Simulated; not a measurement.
# InSiNH5: results and run times by method

InSiNH5 (SMILES N[SiH3].[In]) has 8 atoms, and is taken here as neutral and with spin multiplicity 2. A run at the CCSD(T)/def2-SVP level (83 basis functions) needed 18 s, on 2 threads of an Intel Xeon at 2.7 GHz. Every run below took under a minute.

Neighbour distances: Si–N 1.77 Å, Si–H 1.49 to 1.50 Å, N–H 1.02 Å. No bond of normal length joins In and SiNH5, which come within 2.70 Å. Single points, computed with an electronic-structure code. Settings: unrestricted; core potential. Each one ran with 2 threads of an Intel Xeon at 2.7 GHz.

| Method | Basis | Energy (hartree) | Correlation energy (hartree) | Dipole (D) | Wall time | Notes |
| --- | --- | --- | --- | --- | --- | --- |
| PBE0 | def2-TZVPD (181 functions) | −537.23193 | – | 2.79 | 53 s | also forces |
| MP2 | def2-TZVPP (193 functions) | −536.17217 | −0.61202 | – | 35 s | 10 frozen orbitals |
| CCSD(T) | def2-SVP (83 functions) | −535.78145 | −0.39727 | – | 18 s | 10 frozen orbitals |

No ratio to PBE0/def2-TZVPD is drawn for MP2/def2-TZVPP or CCSD(T)/def2-SVP, since the runs differ in settings.

The CCSD(T)/def2-SVP run was launched with `dft run input.yaml --threads 2 --pin off --max-ram 4350MiB --events-out events.jsonl --progress --plain --runs-dir runs`.

Times are wall-clock times, each measured once on a shared host, where other jobs can slow it. The program was a development build of December 2026, and later builds may differ in speed. Unless noted, its times include a search for a lower state from other starts. Results belong to these settings; their convergence is not shown here.
